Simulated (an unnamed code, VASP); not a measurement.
Sn2Si30C32: results and run times by method

The system is a supercell of composition Sn2Si30C32. A run at the HSE06 level (64 atoms, 1×1×1 shifted k mesh) needed 2.3 min in the unnamed code, on 8 threads of an Arm Neoverse V1.

Cell: 64 atoms, edges of 8.714 Å, angles of 90°, 10.34 Å³ per atom. Single point with forces, populations, fields on a grid and analysis of states, run with the unnamed code. Settings: plane waves to 420 eV with PAW; a 1×1×1 shifted k mesh; no spin polarisation; symmetry off. HSE06 took 2.3 min on 8 threads of an Arm Neoverse V1. Result: largest force 0.100 eV/Å.

At one k point in this cell, the results of HSE06 may be off.

Cell: 64 atoms, edges of 8.714 Å, angles of 90°, 10.34 Å³ per atom. Its atoms' positions may differ from those above. Single point with forces and stress, run with VASP 6.6.1. Settings: plane waves to 520 eV with PAW (C, Si, Sn_d); a 1×1×1 shifted k mesh; no spin polarisation; symmetry off; PBEsol. Result: gap 2.31 eV, pressure 6.6 GPa, largest force 0.180 eV/Å.

A busy host probably lengthened the run of PBEsol.

The HSE06 run was launched with:
    dft run in.yaml --threads 8 --pin off --max-ram 13300MiB --runs-dir r --events-out ev --progress --plain

Times are wall-clock times, each measured once on a shared host, where other jobs can slow it. The unnamed code was a development build of December 2026, and later builds may differ in speed. Gaps lie between the cell's highest filled and lowest empty level on the k mesh. The 1×1×1 mesh is coarse, and a denser one would cost more. Results belong to these settings; their convergence is not shown here.
